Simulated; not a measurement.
Timings for Zn4Se3: PBE and r²SCAN

The system is a slab of composition Zn4Se3. A relaxation of the atoms at the r²SCAN level (7 atoms, 7×7×1 k mesh) needed 4.9 min, on 1 thread of an Intel Xeon at 2.7 GHz.

Starting cell: 7 atoms, edges of 8.124, 8.124 and 20.274 Å, angles of 90°, 90° and 120°. Relaxation of the atoms, computed with an electronic-structure code. Further output: populations. Settings: plane waves to 420 eV with PAW; a 6×6×1 k mesh; spin-polarised. PBE-D3(BJ) took 36 s on 4 threads of an AMD EPYC 9R45 (Zen 5). Result: gap 0.30 eV.

Another structure of this composition, at the start: 7 atoms, edges of 4.006, 4.006 and 23.499 Å, angles of 90°. Relaxation of the atoms, computed with an electronic-structure code. Further output: fields on a grid. Settings: plane waves to 500 eV with PAW; a 7×7×1 k mesh; no spin polarisation. r²SCAN took 4.9 min on 1 thread of an Intel Xeon at 2.7 GHz. Result: no gap.

The r²SCAN run was launched with:
    dft run input.yaml --threads 1 --pin off --max-ram 2560MiB --backend cpu --events-out ev --progress --plain --runs-dir out

Each time is the wall time of a single run on a host shared with other jobs, which makes it rough. The program was a development build of December 2026, and later builds may differ in speed. With spin, its times can include a search for a lower state. Gaps lie between the cell's highest filled and lowest empty level on the k mesh. Some runs may not have reached the lowest state. Results belong to these settings; their convergence is not shown here.
